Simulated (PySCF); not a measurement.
C3H9OS at 5 levels of theory: results, times and hardware

C3H9OS (SMILES C[S+](C)(C)=O) has 14 atoms, and is taken here with a charge of +1 and with spin multiplicity 1. A run at the PBE0/def2-SVP level (119 basis functions) needed 47 s in PySCF, on 1 thread of an Intel Xeon Platinum 8488C (Sapphire Rapids). Every run below took under five minutes.

Neighbour distances: S–O 1.42 Å, C–S 1.80 Å, C–H 1.08 to 1.09 Å. Single points with forces, computed with PySCF 2.14.0. Each run used 1 thread of an Intel Xeon Platinum 8488C (Sapphire Rapids).

Method  Basis                     Energy (hartree)  HOMO–LUMO gap (eV)  Wall time  Notes
PBE     def2-SVP (119 functions)  −592.13084        6.98                48 s
HF      def2-SVP (119 functions)  −590.63916        17.13               16 s
B3LYP   6-31G* (97 functions)     −592.82773        9.15                41 s       Cartesian functions
M06-2X  def2-SVP (119 functions)  −592.42077        11.93               73 s
PBE0    def2-SVP (119 functions)  −592.18593        9.59                47 s

On like hardware and at like settings, PBE0/def2-SVP took about as long as PBE/def2-SVP. No ratio to PBE/def2-SVP is drawn for B3LYP/6-31G*, since the runs differ in settings.

The PBE0/def2-SVP run was launched with:
    OMP_NUM_THREADS=1 python run.py

Times are wall-clock times, each measured once on a shared host, where other jobs can slow it. The results hold for the settings shown, and need not be converged.
